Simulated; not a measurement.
What PBE and CCSDT(Q) cost for AlAsH4

AlAsH4 has 6 atoms, and is taken here with a charge of +1 and with spin multiplicity 2. A run at the CCSDT(Q)/cc-pVTZ level (133 basis functions) took 54 s, on one NVIDIA H100 GPU and 2 threads of an AMD EPYC 7R13 (Zen 3). Every run below took under a minute.

Neighbour distances: Al–As 2.43 Å, As–H 1.52 Å, Al–H 1.59 Å. Single points, run with an electronic-structure code. Settings: cc-pVTZ (133 functions); unrestricted.

Method    Energy (hartree)  Correlation energy (hartree)  Wall time  Hardware                                            Notes
LDA       −2476.01407       –                             4.8 s      1 × NVIDIA H100 + 2 threads, AMD EPYC 7R13 (Zen 3)
PBE       −2479.92427       –                             6.5 s      1 × NVIDIA H100 + 2 threads, AMD EPYC 7R13 (Zen 3)
r²SCAN    −2480.36844       –                             7.5 s      1 × NVIDIA H100 + 2 threads, AMD EPYC 7R13 (Zen 3)
HF        −2478.18498       –                             3.1 s      1 thread, AMD EPYC 7R13 (Zen 3)
B3LYP     −2480.47762       –                             12 s       1 × NVIDIA H100 + 2 threads, AMD EPYC 7R13 (Zen 3)
PBE0      −2480.01595       –                             11 s       1 × NVIDIA H100 + 2 threads, AMD EPYC 7R13 (Zen 3)
ωB97M-V   −2480.24835       –                             7.5 s      1 × NVIDIA H100 + 2 threads, AMD EPYC 7R13 (Zen 3)
B2PLYP    −2479.87077       –                             8.0 s      1 × NVIDIA H100 + 2 threads, AMD EPYC 7R13 (Zen 3)  19 frozen orbitals
RPA@PBE   −2478.57542       −0.43307                      7.5 s      1 × NVIDIA H100 + 2 threads, AMD EPYC 7R13 (Zen 3)  19 frozen orbitals
CCSD(T)   −2478.42813       −0.24312                      14 s       1 × NVIDIA H100 + 2 threads, AMD EPYC 7R13 (Zen 3)  19 frozen orbitals
CCSDT(Q)  −2478.42973       −0.24472                      54 s       1 × NVIDIA H100 + 2 threads, AMD EPYC 7R13 (Zen 3)  19 frozen orbitals

No ratio to PBE is drawn for the higher levels, because of searches for a lower state. CCSDT(Q) lies 1.60 millihartree below CCSD(T).

The CCSDT(Q) run was launched with:
    dft run in.yaml --threads 2 --pin off --events-out ev --progress --plain --max-ram 24576MiB --backend cuda --devices 0, --max-vram 18GiB

Times are wall-clock times, each measured once on a host shared with other jobs, which makes it rough. Other jobs may have used the GPU too. The times of the program are those of a development build of December 2026. Unless noted, its times include a search for a lower state from other starts. Results belong to these settings; their convergence is not shown here.
